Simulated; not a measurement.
# Timings for C2HF3Sn: revPBE, HSE06 and more

C2HF3Sn has 7 atoms, and is taken here with a charge of +1 and with spin multiplicity 2. A run at the HSE06-D3(BJ)-ATM/def2-SVP level (101 basis functions) finished in 48 s, on 4 threads of an Intel Xeon at 2.8 GHz. Every run below took under a minute.

Neighbour distances: Sn–F 1.89 Å, Sn–C 2.03 Å, C–C 1.20 Å, C–H 1.07 Å. Single points with forces, computed with an electronic-structure code. Each run used 4 threads of an Intel Xeon at 2.8 GHz.

| Method | Basis | Energy (hartree) | Wall time | Notes |
| --- | --- | --- | --- | --- |
| revPBE-D3(BJ) | def2-mTZVP (134 functions) | −590.30525 | 29 s | restricted open-shell; core potential |
| HF | STO-3G (53 functions) | −6332.43267 | 13 s | unrestricted |

No cost ratio is given, since the runs differ in settings.

Another geometry was used too. Neighbour distances: Sn–F 2.36 Å, Sn–C 2.54 Å, C–C 1.50 Å, C–H 1.33 Å. The geometry need not be a minimum. Single point with forces, computed with an electronic-structure code. Settings: def2-SVP (101 functions); unrestricted; core potential. HSE06-D3(BJ)-ATM took 48 s on 4 threads of an Intel Xeon at 2.8 GHz. Result: energy −589.24921 hartree.

⟨S²⟩ of the unrestricted determinant reaches 1.17, against 0.75 for a pure spin state.

The HSE06-D3(BJ)-ATM/def2-SVP run was launched with `dft run in.yaml --threads 4 --pin off --events-out ev --progress --plain --max-ram 10444MiB`.

Each time is the wall time of a single run on a shared host, where other jobs can slow it. The program was a development build of December 2026, and later builds may differ in speed. Unless noted, its times include a search for a lower state from other starts. The results hold for the settings shown, and need not be converged.
